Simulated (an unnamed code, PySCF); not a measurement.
# How long does CCSD(T) take for C4H8O?

C4H8O (SMILES C1CCOC1) has 13 atoms, and is taken here as neutral and with spin multiplicity 1. A run at the CCSD(T)/def2-TZVPP level (267 basis functions) needed 3.5 min in the unnamed code, on 4 threads of an Arm Neoverse V1.

Neighbour distances: C–O 1.42 Å, C–C 1.52 Å, C–H 1.09 to 1.10 Å. Single points, computed with the unnamed code. Hardware for each run: 4 threads of an Arm Neoverse V1.

| Method | Basis | Energy (hartree) | Correlation energy (hartree) | HOMO–LUMO gap (eV) | Dipole (D) | Wall time | Notes |
| --- | --- | --- | --- | --- | --- | --- | --- |
| LDA | def2-TZVPP (267 functions) | −230.52191 | – | 5.78 | – | 1.4 s |  |
| revPBE-D4 | def2-TZVPP (267 functions) | −232.49666 | – | 5.86 | – | 2.2 s |  |
| B97M-V | def2-TZVPP (267 functions) | −232.52070 | – | 6.47 | – | 9.0 s |  |
| r²SCAN-D4 | def2-TZVPP (267 functions) | −232.40542 | – | 6.91 | 1.74 | 5.0 s | also forces |
| BHLYP-D4 | def2-TZVPP (267 functions) | −232.41080 | – | 10.38 | – | 2.8 s |  |
| HSE06-D4 | def2-TZVPP (267 functions) | −232.26182 | – | 7.45 | – | 2.9 s |  |
| PBE0-D4 | def2-TZVPP (267 functions) | −232.27555 | – | 8.23 | – | 2.7 s |  |
| PBE-QIDH | def2-TZVPP (267 functions) | −232.23697 | – | – | – | 6.0 s | 5 frozen orbitals |
| MP2 | def2-QZVPP (525 functions) | −232.05751 | −0.97927 | – | – | 38 s | 5 frozen orbitals |
| RPA@PBE | def2-TZVPP (267 functions) | −232.51467 | −1.49744 | – | – | 6.0 s | 5 frozen orbitals |
| CCSD(T) | def2-TZVPP (267 functions) | −232.06407 | −0.99656 | – | – | 3.5 min | 5 frozen orbitals |

At the same numerical settings on the same kind of machine, PBE-QIDH/def2-TZVPP took about 4.5 times as long as LDA/def2-TZVPP, RPA@PBE/def2-TZVPP about 4.5 times and CCSD(T)/def2-TZVPP about 160 times. No ratio to LDA/def2-TZVPP is drawn for r²SCAN-D4/def2-TZVPP or MP2/def2-QZVPP, since the runs differ in settings.

Another geometry was used too. Neighbour distances: C–O 1.43 Å, C–C 1.53 Å, C–H 1.09 to 1.10 Å. Single points, computed with PySCF 2.14.0. Settings: density fitting. Each one ran with 4 threads of an Arm Neoverse N1.

| Method | Basis | Energy (hartree) | Correlation energy (hartree) | HOMO–LUMO gap (eV) | Dipole (D) | Notes |
| --- | --- | --- | --- | --- | --- | --- |
| PBE-D4 | def2-TZVPP (267 functions) | −232.24934 | – | 5.83 | 1.71 |  |
| r²SCAN-D4 | def2-TZVPP (267 functions) | −232.40564 | – | 6.91 | 1.77 |  |
| B3LYP-D4 | def2-TZVPP (267 functions) | −232.56056 | – | 7.66 | 1.81 |  |
| B2PLYP | def2-TZVPP (267 functions) | −232.33982 | – | – | – | 5 frozen orbitals |
| MP2 | cc-pVTZ (262 functions) | −231.97914 | −0.92006 | – | – | 5 frozen orbitals |
| CCSD(T) | cc-pVDZ (110 functions) | −231.81364 | −0.82224 | – | – | 5 frozen orbitals |

Neighbour distances at the start: C–O 1.43 Å, C–C 1.53 Å, C–H 1.11 to 1.12 Å. Geometry optimisations, run with the unnamed code.

| Method | Basis | Energy (hartree) | Dipole (D) | Wall time | Hardware |
| --- | --- | --- | --- | --- | --- |
| PBE-D4 | def2-SVP (110 functions) | −231.98709 | 1.68 | 2.1 s | 4 threads, Intel Xeon 6975P-C (Granite Rapids) |
| r²SCAN-D4 | def2-TZVPP (267 functions) | −232.40562 | 1.78 | 33 s | 4 threads, AMD EPYC 7R13 (Zen 3) |
| B3LYP-D4 | def2-TZVPP (267 functions) | −232.56045 | 1.81 | 39 s | 4 threads, AMD EPYC 7R13 (Zen 3) |

No ratio to PBE-D4/def2-SVP is drawn for r²SCAN-D4/def2-TZVPP or B3LYP-D4/def2-TZVPP, since the runs differ in hardware and settings.

The CCSD(T)/def2-TZVPP run was launched with `dft run in.yaml --threads 4 --pin off --events-out ev --progress --plain --max-ram 10444MiB`.

Each time is the wall time of a single run on a shared host, where other jobs can slow it. The unnamed code was a development build of December 2026, and later builds may differ in speed. Unless noted, its times include a search for a lower state from other starts. Results belong to these settings; their convergence is not shown here.
